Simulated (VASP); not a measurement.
# HfB4Si2 at 2 levels of theory: results, times and hardware

The system is a crystal of composition HfB4Si2. A run at the r²SCAN level (7 atoms, 12×12×4 k mesh) finished in 2.9 min in VASP, with 4 MPI ranks on an Intel Xeon Platinum 8375C (Ice Lake). Every run below took under five minutes.

Cell: 7 atoms, space group P6/mmm, edges of 3.040, 3.040 and 9.713 Å, angles of 90°, 90° and 120°, 11.10 Å³ per atom. Single points with forces and stress, run with VASP 6.6.1. Settings: plane waves to 520 eV with PAW (B, Hf_pv, Si); a 12×12×4 k mesh; no spin polarisation.

| Method | Gap (eV) | Pressure (GPa) | Largest force (eV/Å) | Wall time | Hardware | Notes |
| --- | --- | --- | --- | --- | --- | --- |
| PBE | none | 0.0 | 0.005 | 2.8 min | 1 MPI rank, AMD EPYC 9R14 (Zen 4) | also bands on a path |
| r²SCAN | none | −1.4 | 0.019 | 2.9 min | 4 MPI ranks, Intel Xeon Platinum 8375C (Ice Lake) |  |

No ratio is drawn from the two times, since the runs differ in hardware and settings.

The r²SCAN run was launched with `mpirun -np 4 vasp_std > vasp.out`.

Times are wall-clock times, each measured once on a shared host, where other jobs can slow it. Results belong to these settings; their convergence is not shown here.
